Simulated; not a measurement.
# How long does PBE0 take for Pb3Te3?

Pb3Te3 has 6 atoms, and is taken here as neutral and with spin multiplicity 3, which need not be its ground state. A run at the PBE0-D4/def2-TZVPD level (345 basis functions) finished in 2.5 min, on 4 threads of an Intel Xeon at 2.7 GHz.

Neighbour distances: Pb–Pb 3.33 Å, Pb–Te 2.90 to 3.12 Å. Single points, run with an electronic-structure code. Settings: def2-TZVPD (345 functions); unrestricted; no search from other starts; core potential. Hardware for each run: 4 threads of an Intel Xeon at 2.7 GHz.
- PBE-D4 (started from an earlier run): 51 s; energy −1383.07789 hartree
- PBE0-D4: 2.5 min; energy −1383.01876 hartree
- r²SCAN0-D4 (started from an earlier run): 2.5 min; energy −1383.29592 hartree

No ratio to PBE-D4 is drawn for PBE0-D4 or r²SCAN0-D4, because of different settings or a start from an earlier run.

The PBE0-D4 run was launched with `dft run in.yaml --threads 4 --pin off --events-out ev --progress --plain --max-ram 6963MiB`.

Each time is the wall time of a single run on a shared host, where other jobs can slow it. The times of the program are those of a development build of December 2026. The results hold for the settings shown, and need not be converged.
